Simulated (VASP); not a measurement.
# CdCl2: results and run times by method

The system is a slab of composition CdCl2. A run at the r²SCAN level (3 atoms, 9×9×1 k mesh) needed 5.0 min in VASP, with 1 MPI rank on an AMD EPYC (Zen 5). Every run below took under ten minutes.

Cell: 3 atoms, edges of 3.848, 3.848 and 32.000 Å, angles of 90°, 90° and 120°. Single points with forces and stress, run with VASP 6.6.1. Settings: a 9×9×1 k mesh; no spin polarisation. Each run used 1 MPI rank on an AMD EPYC (Zen 5).
- PBE-D3(BJ) (plane waves to 400 eV with PAW (Cd, Cl)): 1.8 min; gap 3.96 eV, largest force 0.040 eV/Å
- r²SCAN (plane waves to 440 eV with PAW (Cd, Cl); also fields on a grid): 5.0 min; gap 4.62 eV, largest force 0.069 eV/Å

No cost ratio is given, since the runs differ in settings. The time of r²SCAN includes a first step with PBE, which took 82 s.

Each step of the r²SCAN run was launched with `mpirun -np 1 vasp_std > vasp.out`.

Times are wall-clock times, each measured once on a shared host, where other jobs can slow it. Gaps lie between the cell's highest filled and lowest empty level on the k mesh. Results belong to these settings; their convergence is not shown here.
